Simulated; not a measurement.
# Au3H5 at 6 levels of theory: results, times and hardware

Au3H5 has 8 atoms, and is taken here as neutral and with spin multiplicity 1. A run at the CCSD(T)/def2-TZVP level (150 basis functions) finished in 88 s, on 4 threads of an Arm Neoverse V2, building on an earlier run. Every run below took under five minutes.

Neighbour distances: Au–Au 2.67 to 2.88 Å, Au–H 1.55 to 1.78 Å. Single points, run with an electronic-structure code. Settings: def2-TZVP (150 functions); no search from other starts; core potential; started from an earlier run. Hardware for each run: 4 threads of an Arm Neoverse V2.

| Method | Energy (hartree) | Correlation energy (hartree) | HOMO–LUMO gap (eV) | Dipole (D) | Wall time | Notes |
| --- | --- | --- | --- | --- | --- | --- |
| PBE-D4 | −410.34745 | – | 3.27 | 0.43 | 1.7 s | also forces |
| revPBE-D4 | −410.49799 | – | 3.28 | – | 1.4 s |  |
| r²SCAN-D4 | −410.40727 | – | 3.59 | – | 3.0 s |  |
| PBE0-D4 | −410.19519 | – | 4.98 | – | 2.1 s |  |
| ωB97X-V | −410.08900 | – | 8.88 | – | 7.0 s |  |
| CCSD(T) | −408.57227 | −1.38009 | – | – | 88 s | no frozen orbitals |

No ratio to PBE-D4 is drawn for the higher levels, since the runs differ in settings.

The CCSD(T) run was launched with `dft run in.yaml --threads 4 --pin off --events-out ev --progress --plain --max-ram 3916MiB`.

Times are wall-clock times, each measured once on a host shared with other jobs, which makes it rough. The program was a development build of December 2026, and later builds may differ in speed. The results hold for the settings shown, and need not be converged.
